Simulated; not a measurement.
# MgNH2: results and run times by method

MgNH2 has 4 atoms, and is taken here as neutral and with spin multiplicity 4, which need not be its ground state. A run at the CCSD(T)/def2-QZVPP level (180 basis functions) took 23 s, on 4 threads of an Arm Neoverse V1.

Neighbour distances: Mg–N 1.87 Å, Mg–H 1.69 Å, N–H 1.01 Å. Single points, run with an electronic-structure code. Settings: unrestricted.

| Method | Basis | Energy (hartree) | Correlation energy (hartree) | Wall time | Hardware | Notes |
| --- | --- | --- | --- | --- | --- | --- |
| BLYP | def2-QZVPP (180 functions) | −255.83228 | – | 46 s | 1 thread, Arm Neoverse V1 |  |
| PBE | def2-QZVPP (180 functions) | −255.64384 | – | 44 s | 1 thread, Arm Neoverse V1 |  |
| B97M-V | def2-QZVPP (180 functions) | −255.79210 | – | 3.4 min | 1 thread, Arm Neoverse V1 |  |
| r²SCAN | def2-QZVPP (180 functions) | −255.77871 | – | 91 s | 1 thread, Arm Neoverse V1 |  |
| HF | def2-QZVPP (180 functions) | −255.09088 | – | 9.5 s | 1 thread, Arm Neoverse V1 |  |
| B3LYP | def2-QZVPP (180 functions) | −255.86148 | – | 78 s | 1 thread, Arm Neoverse V1 |  |
| PBE0 | def2-QZVPP (180 functions) | −255.66402 | – | 20 s | 1 thread, Arm Neoverse V1 |  |
| ωB97M-V | def2-QZVPP (180 functions) | −255.79131 | – | 16 s | 1 thread, Arm Neoverse V1 |  |
| B2PLYP | def2-QZVPP (180 functions) | −255.67837 | – | 10 s | 1 thread, Arm Neoverse V1 | 6 frozen orbitals |
| CCSD(T) | def2-TZVPP (91 functions) | −255.28458 | −0.20756 | 5.5 s | 1 × NVIDIA H100 + 2 threads, AMD EPYC 7R13 (Zen 3) | 6 frozen orbitals |
| CCSD(T) | def2-QZVPP (180 functions) | −255.31096 | −0.22007 | 23 s | 4 threads, Arm Neoverse V1 | 6 frozen orbitals |

No ratio to PBE/def2-QZVPP is drawn for the higher levels, because of different hardware or settings or searches for a lower state. A busy host probably lengthened the run of CCSD(T)/def2-TZVPP.

The CCSD(T)/def2-QZVPP run was launched with `dft run in.yaml --threads 4 --pin off --events-out ev --progress --plain --max-ram 9574MiB`.

Each time is the wall time of a single run on a host shared with other jobs, which makes it rough. Other jobs may have used the GPU too. The program was a development build of December 2026, and later builds may differ in speed. Unless noted, its times include a search for a lower state from other starts. Results belong to these settings; their convergence is not shown here.
